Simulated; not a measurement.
# How long does HSE06 take for Si11AsO23?

The system is a supercell of composition Si11AsO23 with a charge of −1 per cell. A run at the HSE06 level (35 atoms, 1×1×1 shifted k mesh) took 21 s, on 8 threads of an Arm Neoverse V2, building on an earlier run. Every run below took under a minute.

Cell: 35 atoms, edges of 7.454, 7.454 and 10.042 Å, angles of 70.3°, 70.3° and 71.4°, 13.75 Å³ per atom. Single points with forces, computed with an electronic-structure code. Settings: a 1×1×1 shifted k mesh; no spin polarisation. Each run used 8 threads of an Arm Neoverse V2.

| Method | Basis | Gap (eV) | Largest force (eV/Å) | Wall time | Notes |
| --- | --- | --- | --- | --- | --- |
| PBE | PAW (an earlier set), 550 eV | 2.69 | 0.019 | 3.3 s |  |
| r²SCAN | PAW (an earlier set), 500 eV | 2.95 | 0.536 | 4.6 s |  |
| HSE06 | PAW (an earlier set), 420 eV | 3.81 | 0.825 | 21 s | started from an earlier run; also populations and analysis of states |

No ratio to PBE is drawn for r²SCAN or HSE06, since the runs differ in settings. At one k point in this cell, the results of HSE06 may be off.

The HSE06 run was launched with `dft run input.yaml --threads 8 --pin off --max-ram 18841MiB --backend cpu --events-out ev --progress --plain --runs-dir out`.

Times are wall-clock times, each measured once on a host shared with other jobs, which makes it rough. The program was a development build of December 2026, and later builds may differ in speed. Gaps lie between the cell's highest filled and lowest empty level on the k mesh. The 1×1×1 mesh is coarse, and a denser one would cost more. Results belong to these settings; their convergence is not shown here.
